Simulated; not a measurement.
# The cost of calculations on SnSiNHF2

SnSiNHF2 (SMILES F[SiH](F)[N]=[Sn]) has 6 atoms, and is taken here as neutral and with spin multiplicity 3, which need not be its ground state. A run at the PBE0/def2-TZVPD level (225 basis functions) took 2.0 min, on 1 thread of an Intel Xeon Platinum 8259CL (Cascade Lake). Every run below took under five minutes.

Neighbour distances: Sn–N 1.88 Å, Si–F 1.62 Å, Si–N 1.69 Å, Si–H 1.48 Å. Single point, run with an electronic-structure code. Settings: def2-TZVPD (225 functions); unrestricted; core potential. PBE0 took 2.0 min on 1 thread of an Intel Xeon Platinum 8259CL (Cascade Lake). Result: energy −758.65168 hartree.

Another geometry was used too. Neighbour distances: Sn–N 1.85 Å, Si–F 1.60 Å, Si–N 1.71 Å, Si–H 1.44 Å. Single point, computed with an electronic-structure code. Settings: def2-SVP (91 functions); unrestricted; no search from other starts; core potential. r²SCAN-D4 took 26 s on 1 thread of an Intel Xeon Platinum 8259CL (Cascade Lake). Result: energy −758.51110 hartree.

The PBE0/def2-TZVPD run was launched with `dft run input.yaml --threads 1 --pin off --max-ram 2610MiB --events-out events.jsonl --progress --plain --runs-dir runs`.

Times are wall-clock times, each measured once on a shared host, where other jobs can slow it. The program was a development build of December 2026, and later builds may differ in speed. Unless noted, its times include a search for a lower state from other starts. Results belong to these settings; their convergence is not shown here.
